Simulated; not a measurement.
# Timings for AlSiNH2ClF: PBE0, CCSD(T) and more

AlSiNH2ClF has 7 atoms, and is taken here as neutral and with spin multiplicity 1. A run at the CCSD(T)/def2-SVP level (92 basis functions) needed 14 s, on 1 thread of an Intel Xeon at 2.5 GHz (Skylake/Cascade Lake).

Neighbour distances include: Si–Cl 2.33 Å, Al–Cl 2.40 Å, Al–F 1.66 Å, Si–N 1.69 Å. Single points, run with an electronic-structure code. Hardware for each run: 1 thread of an Intel Xeon at 2.5 GHz (Skylake/Cascade Lake).
- PBE0 (def2-TZVPD, 227 functions; also forces): 32 s; energy −1147.65299 hartree, HOMO–LUMO gap 5.60 eV, dipole 3.74 D
- MP2 (def2-TZVPP, 216 functions; 17 frozen orbitals): 20 s; energy −1146.51192 hartree, correlation energy −0.82604 hartree
- CCSD(T) (def2-SVP, 92 functions; 17 frozen orbitals): 14 s; energy −1145.82628 hartree, correlation energy −0.68158 hartree

No ratio to PBE0/def2-TZVPD is drawn for MP2/def2-TZVPP or CCSD(T)/def2-SVP, since the runs differ in settings.

The CCSD(T)/def2-SVP run was launched with `dft run input.yaml --threads 1 --pin off --max-ram 2610MiB --events-out events.jsonl --progress --plain --runs-dir runs`.

Each time is the wall time of a single run on a host shared with other jobs, which makes it rough. The times of the program are those of a development build of December 2026. Unless noted, its times include a search for a lower state from other starts. Results belong to these settings; their convergence is not shown here.
